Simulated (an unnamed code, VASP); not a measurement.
# The cost of calculations on Bi2N2Cl

The system is a crystal of composition Bi2N2Cl. A relaxation of cell and atoms at the r²SCAN level (5 atoms, 8×8×8 k mesh) took 52 s in the unnamed code, on 1 thread of an Intel Xeon Platinum 8488C (Sapphire Rapids).

Starting cell: 5 atoms, space group I4/mmm, edges of 7.007 Å, angles of 146.7°, 146.7° and 47.9°, 20.70 Å³ per atom. Relaxation of cell and atoms, run with the unnamed code. Settings: plane waves to 500 eV with PAW; an 8×8×8 k mesh; no spin polarisation. r²SCAN took 52 s on 1 thread of an Intel Xeon Platinum 8488C (Sapphire Rapids). Result: relaxed volume 19.57 Å³/atom, no gap.

Another cell: 5 atoms, space group I4/mmm, edges of 6.700 Å, angles of 146°, 146° and 48.9°, 18.76 Å³ per atom. Single point with forces and stress, computed with VASP 6.6.1. Settings: plane waves to 520 eV with PAW (Bi_d, Cl, N); a 12×12×12 k mesh; no spin polarisation; PBEsol. Result: no gap, pressure 0.1 GPa, largest force 0.038 eV/Å.

The r²SCAN run was launched with `dft run input.yaml --threads 1 --pin off --max-ram 2560MiB --backend cpu --events-out ev --progress --plain --runs-dir out`.

Times are wall-clock times, each measured once on a shared host, where other jobs can slow it. The unnamed code was a development build of December 2026, and later builds may differ in speed. The results hold for the settings shown, and need not be converged.
